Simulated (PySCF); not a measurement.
# What OPBE and PBE0 cost for C5H6OS2Se

C5H6OS2Se (SMILES C[Se]c1sc(=S)oc1C) has 15 atoms, and is taken here as neutral and with spin multiplicity 1. An NMR calculation at the PBE0/pcSseg-1 level (221 basis functions) needed 2.1 min in PySCF, on 1 thread of an Intel Xeon at 2.5 GHz. Every run below took under five minutes.

Neighbour distances include: C–Se 1.89 to 1.95 Å, C–S 1.62 to 1.77 Å, C–O 1.33 to 1.36 Å, C–C 1.35 to 1.49 Å. NMR calculation with field gradients and fields on a grid, run with PySCF 2.14.0 (with in-house routines). Settings: pcSseg-1 (221 functions); density fitting. PBE0 took 2.1 min on 1 thread of an Intel Xeon at 2.5 GHz. Result: mean C shielding 83.8 ppm, mean H shielding 29.50 ppm, HOMO–LUMO gap 4.66 eV.

Another geometry was used too. Neighbour distances include: C–Se 1.88 to 1.95 Å, C–S 1.62 to 1.77 Å, C–O 1.35 to 1.37 Å, C–C 1.34 to 1.49 Å. Single point, run with PySCF 2.14.0 (with in-house routines). Settings: cc-pVDZ (177 functions); density fitting; continuum solvent, acetone. OPBE took 40 s on 1 thread of an Intel Xeon at 2.5 GHz. Result: energy −3467.82189 hartree, HOMO–LUMO gap 2.80 eV, dipole 6.87 D.

Times are wall-clock times, each measured once on a host shared with other jobs, which makes it rough. Results belong to these settings; their convergence is not shown here.
